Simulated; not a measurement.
# C3H5F3O2 at 2 levels of theory: results, times and hardware

C3H5F3O2 (SMILES FCOCOC(F)F) has 13 atoms, and is taken here as neutral and with spin multiplicity 1. A run at the r²SCAN-D4/def2-SVP level (137 basis functions) finished in 1.5 s, on 4 threads of an Arm Neoverse V2. Every run below took under ten seconds.

Neighbour distances: C–F 1.34 to 1.37 Å, C–O 1.36 to 1.41 Å, C–H 1.09 to 1.11 Å. Single points, run with an electronic-structure code. Hardware for each run: 4 threads of an Arm Neoverse V2.

| Method | Basis | Energy (hartree) | Wall time | Notes |
| --- | --- | --- | --- | --- |
| r²SCAN-D4 | def2-SVP (137 functions) | −566.59166 | 1.5 s | no search from other starts |
| HF | STO-3G (45 functions) | −556.92448 | 0.14 s |  |

No ratio is drawn from the two times, since the runs differ in settings.

The r²SCAN-D4/def2-SVP run was launched with `dft run input.yaml --threads 4 --pin off --max-ram 7830MiB --events-out events.jsonl --progress --plain --runs-dir runs`.

Times are wall-clock times, each measured once on a host shared with other jobs, which makes it rough. The program was a development build of December 2026, and later builds may differ in speed. Unless noted, its times include a search for a lower state from other starts. The results hold for the settings shown, and need not be converged.
